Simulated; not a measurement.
The cost of calculations on Si3H3OF

Si3H3OF has 8 atoms, and is taken here as neutral and with spin multiplicity 1. A run at the r²SCAN-D4/def2-SVP level (97 basis functions) finished in 1.6 s, on 1 thread of an Intel Xeon 6975P-C (Granite Rapids). Every run below took under ten seconds.

Neighbour distances: Si–Si 2.30 to 2.33 Å, Si–F 1.66 Å, Si–O 1.52 Å, Si–H 1.47 to 1.48 Å. Single points, computed with an electronic-structure code. Each run used 1 thread of an Intel Xeon 6975P-C (Granite Rapids).

Method     Basis                    Energy (hartree)  HOMO–LUMO gap (eV)  Wall time  Notes
r²SCAN-D4  def2-SVP (97 functions)  −1044.75588       1.56                1.6 s      no search from other starts
HF         STO-3G (40 functions)    −1030.34125       –                   0.20 s

No cost ratio is given, since the runs differ in settings.

The r²SCAN-D4/def2-SVP run was launched with:
    dft run input.yaml --threads 1 --pin off --max-ram 2610MiB --events-out events.jsonl --progress --plain --runs-dir runs

Times are wall-clock times, each measured once on a shared host, where other jobs can slow it. The program was a development build of December 2026, and later builds may differ in speed. Unless noted, its times include a search for a lower state from other starts. Results belong to these settings; their convergence is not shown here.
